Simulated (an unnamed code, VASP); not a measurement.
# How long does PBE0 take for CsPdCl3?

The system is a crystal of composition CsPdCl3. A run at the PBE0 level (5 atoms, 2×2×2 k mesh) took 1.7 min in VASP, with 1 MPI rank on an Intel Xeon Platinum 8488C (Sapphire Rapids).

Cell: 5 atoms, space group Pm-3m, edges of 5.059 Å, angles of 90°, 25.90 Å³ per atom. Single points with forces, stress, bands on a path, DOS, Bader charges, populations and fields on a grid, run with the unnamed code. Settings: an 8×8×8 k mesh; no spin polarisation. Hardware for each run: 1 thread of an Intel Xeon at 2.5 GHz (Skylake/Cascade Lake).
- PBE (plane waves to 420 eV with PAW; started from an earlier run): no gap, pressure 0.0 GPa
- PBEsol (plane waves to 420 eV with PAW): no gap, pressure −3.0 GPa
- r²SCAN (plane waves to 500 eV with PAW): no gap, pressure −1.3 GPa

No ratio to PBE is drawn for r²SCAN, since the runs differ in settings.

Another cell: 5 atoms, space group Pm-3m, edges of 5.274 Å, angles of 90°, 29.34 Å³ per atom. Single point, run with VASP 6.6.1. Settings: plane waves to 400 eV with PAW (Cl, Cs_sv, Pd); a 2×2×2 k mesh; no spin polarisation. PBE0 took 1.7 min with 1 MPI rank on an Intel Xeon Platinum 8488C (Sapphire Rapids). Result: no gap, pressure −5.6 GPa.

The time of PBE0 includes a first step with PBE, which took 7.7 s.

Each step of the PBE0 run was launched with `mpirun -np 1 vasp_std > vasp.out`.

Each time is the wall time of a single run on a host shared with other jobs, which makes it rough. The unnamed code was a development build of December 2026. The 2×2×2 mesh is coarse, and a denser one would cost more. The results hold for the settings shown, and need not be converged.
